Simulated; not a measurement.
# The cost of calculations on MoTlO3

The system is a crystal of composition MoTlO3. A run at the r²SCAN level (5 atoms, 10×10×10 k mesh) took 22 s, on 1 thread of an Intel Xeon at 2.5 GHz (Skylake/Cascade Lake). Every run below took under a minute.

Cell: 5 atoms, space group Pm-3m, edges of 4.011 Å, angles of 90°, 12.91 Å³ per atom. Single points with forces and stress, run with an electronic-structure code. Settings: a 10×10×10 k mesh; no spin polarisation. Each one ran with 1 thread of an Intel Xeon at 2.5 GHz (Skylake/Cascade Lake).

| Method | Basis | Gap (eV) | Pressure (GPa) | Wall time | Notes |
| --- | --- | --- | --- | --- | --- |
| PBE+U | PAW, 420 eV | none | 0.5 | 19 s | U = 4 eV on Mo |
| r²SCAN | PAW, 500 eV | none | −4.5 | 22 s |  |

No cost ratio is given, since the runs differ in settings.

The r²SCAN run was launched with `dft run input.yaml --threads 1 --pin off --max-ram 2560MiB --backend cpu --events-out ev --progress --plain --runs-dir out`.

Times are wall-clock times, each measured once on a shared host, where other jobs can slow it. The program was a development build of December 2026, and later builds may differ in speed. Results belong to these settings; their convergence is not shown here.
